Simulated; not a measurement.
# What PBE and CCSD(T) cost for Bi2Cl6

Bi2Cl6 has 8 atoms, and is taken here as neutral and with spin multiplicity 1. A run at the CCSD(T)/def2-SVP level (160 basis functions) finished in 73 s, on 4 threads of an Arm Neoverse V1, building on an earlier run. Every run below took under five minutes.

Neighbour distances: Bi–Cl 2.49 to 3.05 Å. Single points, computed with an electronic-structure code. Settings: no search from other starts; core potential; started from an earlier run. Each one ran with 4 threads of an Arm Neoverse V1.

| Method | Basis | Energy (hartree) | Correlation energy (hartree) | HOMO–LUMO gap (eV) | Dipole (D) | Wall time | Notes |
| --- | --- | --- | --- | --- | --- | --- | --- |
| BLYP-D4 | def2-TZVP (322 functions) | −3190.82560 | – | 3.69 | – | 7.0 s |  |
| PBE-D4 | def2-TZVP (322 functions) | −3189.81000 | – | 3.77 | 2.57 | 8.0 s | also forces |
| r²SCAN-D4 | def2-TZVP (322 functions) | −3190.87662 | – | 4.20 | – | 17 s |  |
| PBE0-D4 | def2-TZVP (322 functions) | −3189.95347 | – | 5.61 | – | 25 s |  |
| ωB97M-V | def2-TZVP (322 functions) | −3190.56835 | – | 9.35 | – | 47 s |  |
| ωB97X-V | def2-TZVP (322 functions) | −3190.36409 | – | 9.59 | – | 37 s |  |
| MP2 | def2-TZVP (322 functions) | −3186.43308 | −1.99410 | – | – | 22 s | 38 frozen orbitals |
| CCSD(T) | def2-SVP (160 functions) | −3184.58958 | −1.11882 | – | – | 73 s | 38 frozen orbitals |

No ratio to PBE-D4/def2-TZVP is drawn for the higher levels, since the runs differ in settings.

The CCSD(T)/def2-SVP run was launched with `dft run in.yaml --threads 4 --pin off --events-out ev --progress --plain --max-ram 4787MiB`.

Each time is the wall time of a single run on a host shared with other jobs, which makes it rough. The program was a development build of December 2026, and later builds may differ in speed. The results hold for the settings shown, and need not be converged.
